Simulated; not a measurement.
# How long does PBE0 take for C3H4Cl3InN2?

C3H4Cl3InN2 has 13 atoms, and is taken here with a charge of +1 and with spin multiplicity 2. A run at the PBE0-D4/def2-TZVP level (340 basis functions) finished in 2.4 min, on 4 threads of an Intel Xeon at 2.5 GHz. Every run below took under five minutes.

Neighbour distances include: In–Cl 2.36 to 2.42 Å, In–N 2.28 Å, N–N 1.34 Å, C–N 1.35 Å. Single points, computed with an electronic-structure code. Settings: unrestricted; no search from other starts; core potential. Each one ran with 4 threads of an Intel Xeon at 2.5 GHz.
- PBE-D4 (def2-TZVP, 340 functions; started from an earlier run): 55 s; energy −1796.09917 hartree
- PBE0-D4 (def2-TZVP, 340 functions): 2.4 min; energy −1796.19147 hartree
- r²SCANh-D4 (def2-mTZVPP, 242 functions; scalar-relativistic): 2.7 min; energy −1800.55819 hartree

No ratio to PBE-D4/def2-TZVP is drawn for PBE0-D4/def2-TZVP or r²SCANh-D4/def2-mTZVPP, since the runs differ in settings.

The PBE0-D4/def2-TZVP run was launched with `dft run in.yaml --threads 4 --pin off --events-out ev --progress --plain --max-ram 4787MiB`.

Times are wall-clock times, each measured once on a shared host, where other jobs can slow it. The times of the program are those of a development build of December 2026. Results belong to these settings; their convergence is not shown here.
